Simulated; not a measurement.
# Zn49O47: results and run times by method

The system is a supercell of composition Zn49O47. A run at the HSE06 level (96 atoms, 1×1×1 shifted k mesh) took 39 s, on one NVIDIA GB200 GPU and 8 threads of an Arm Neoverse V2.

Cell: 96 atoms, edges of 9.690, 11.189 and 10.429 Å, angles of 90°, 11.78 Å³ per atom. Single point with forces, populations and analysis of states, computed with an electronic-structure code. Settings: plane waves to 420 eV with PAW; a 1×1×1 shifted k mesh; no spin polarisation; symmetry off. HSE06 took 39 s on one NVIDIA GB200 GPU and 8 threads of an Arm Neoverse V2. Result: gap 0.94 eV, largest force 0.321 eV/Å.

At one k point in this cell, the results of HSE06 may be off.

Starting cell: 96 atoms, edges of 9.690, 11.189 and 10.429 Å, angles of 90°, 11.78 Å³ per atom. Its atoms' positions may differ from those above. Relaxation of the atoms, computed with an electronic-structure code. Further output: populations. Settings: plane waves to 420 eV with PAW; a 1×1×1 shifted k mesh; no spin polarisation; symmetry off. PBEsol took 14 s on one NVIDIA GB200 GPU and 8 threads of an Arm Neoverse V2. Result: gap 0.79 eV.

The HSE06 run was launched with `dft run in.yaml --threads 8 --pin off --max-ram 118750MiB --runs-dir r --events-out ev --progress --plain --backend cuda --devices 0, --max-vram 170GiB`.

Each time is the wall time of a single run on a host shared with other jobs, which makes it rough. Other jobs may have used the GPU too. The program was a development build of December 2026, and later builds may differ in speed. Gaps lie between the cell's highest filled and lowest empty level on the k mesh. The results hold for the settings shown, and need not be converged.
